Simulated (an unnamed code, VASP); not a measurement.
# Ge5Si3 at 2 levels of theory: results, times and hardware

The system is a periodic cell of composition Ge5Si3. A run at the HSE06 level (64 atoms, 1×1×1 shifted k mesh) took 26 s in the unnamed code, on one NVIDIA GB200 GPU and 8 threads of an Arm Neoverse V2.

Cell: 64 atoms, space group P1, edges of 11.143 Å, angles of 90°, 21.62 Å³ per atom. Single point with forces, populations and analysis of states, run with the unnamed code. Settings: plane waves to 420 eV with PAW; a 1×1×1 shifted k mesh; no spin polarisation; symmetry off. HSE06 took 26 s on one NVIDIA GB200 GPU and 8 threads of an Arm Neoverse V2. Result: gap 1.78 eV, largest force 0.027 eV/Å.

The cell is the same as above. Single point with forces and stress, computed with VASP 6.6.1. Settings: plane waves to 550 eV with PAW (Ge_d, Si); a 1×1×1 shifted k mesh; no spin polarisation; symmetry off. PBEsol result: gap 1.06 eV, pressure 0.0 GPa, largest force 0.020 eV/Å.

The HSE06 run was launched with `dft run in.yaml --threads 8 --pin off --max-ram 118750MiB --runs-dir r --events-out ev --progress --plain --backend cuda --devices 0, --max-vram 170GiB`.

Each time is the wall time of a single run on a shared host, where other jobs can slow it. Other jobs may have used the GPU too. The unnamed code was a development build of December 2026, and later builds may differ in speed. Gaps are read on the k mesh, which can miss the band edges. Results belong to these settings; their convergence is not shown here.
